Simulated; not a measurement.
Timings for CHGeO: PBE, CCSDT(Q) and more

CHGeO has 4 atoms, and is taken here with a charge of +1 and with spin multiplicity 1. A run at the CCSDT(Q)/cc-pVTZ level (117 basis functions) finished in 14 s, on one NVIDIA H100 GPU and 2 threads of an AMD EPYC 7R13 (Zen 3). Every run below took under a minute.

Neighbour distances: Ge–C 1.77 Å, C–O 1.29 Å, O–H 0.97 Å. Single points, computed with an electronic-structure code.

Method    Basis                    Energy (hartree)  Correlation energy (hartree)  Wall time  Hardware                                            Notes
PBE       cc-pVTZ (117 functions)  −2190.17066       –                             8.0 s      1 thread, AMD EPYC 7R13 (Zen 3)                     unrestricted
r²SCAN    cc-pVTZ (117 functions)  −2190.53638       –                             23 s       1 thread, AMD EPYC 7R13 (Zen 3)                     unrestricted; also forces
HF        cc-pVTZ (117 functions)  −2188.38810       –                             31 s       1 thread, AMD EPYC 7R13 (Zen 3)                     unrestricted
B3LYP     cc-pVTZ (117 functions)  −2190.65251       –                             15 s       1 thread, AMD EPYC 7R13 (Zen 3)                     unrestricted
HSE06     cc-pVTZ (117 functions)  −2190.21002       –                             15 s       1 thread, AMD EPYC 7R13 (Zen 3)                     unrestricted
PBE0      cc-pVTZ (117 functions)  −2190.21437       –                             15 s       1 thread, AMD EPYC 7R13 (Zen 3)                     unrestricted; also forces
B2PLYP    cc-pVTZ (117 functions)  −2190.11206       –                             21 s       1 thread, AMD EPYC 7R13 (Zen 3)                     16 frozen orbitals; unrestricted
MP2       STO-3G (29 functions)    −2163.38620       −0.11816                      1.8 s      1 thread, Arm Neoverse V2                           16 frozen orbitals; unrestricted
RPA@PBE   cc-pVTZ (117 functions)  −2189.05284       −0.71438                      13 s       1 thread, AMD EPYC 7R13 (Zen 3)                     16 frozen orbitals; unrestricted
CCSD(T)   cc-pVTZ (117 functions)  −2188.85385       −0.48735                      27 s       1 thread, AMD EPYC 7R13 (Zen 3)                     16 frozen orbitals; also forces
CCSDT(Q)  cc-pVTZ (117 functions)  −2188.85663       −0.49012                      14 s       1 × NVIDIA H100 + 2 threads, AMD EPYC 7R13 (Zen 3)  16 frozen orbitals

No ratio to PBE/cc-pVTZ is drawn for the higher levels, because of different hardware or settings or searches for a lower state. ⟨S²⟩ of the unrestricted determinant reaches 1.02, against 0.00 for a pure spin state. CCSDT(Q)/cc-pVTZ lies 2.78 millihartree below CCSD(T)/cc-pVTZ.

The CCSDT(Q)/cc-pVTZ run was launched with:
    dft run in.yaml --threads 2 --pin off --events-out ev --progress --plain --max-ram 24576MiB --backend cuda --devices 0, --max-vram 18GiB

Each time is the wall time of a single run on a shared host, where other jobs can slow it. Other jobs may have used the GPU too. The program was a development build of December 2026, and later builds may differ in speed. Unless noted, its times include a search for a lower state from other starts. Results belong to these settings; their convergence is not shown here.
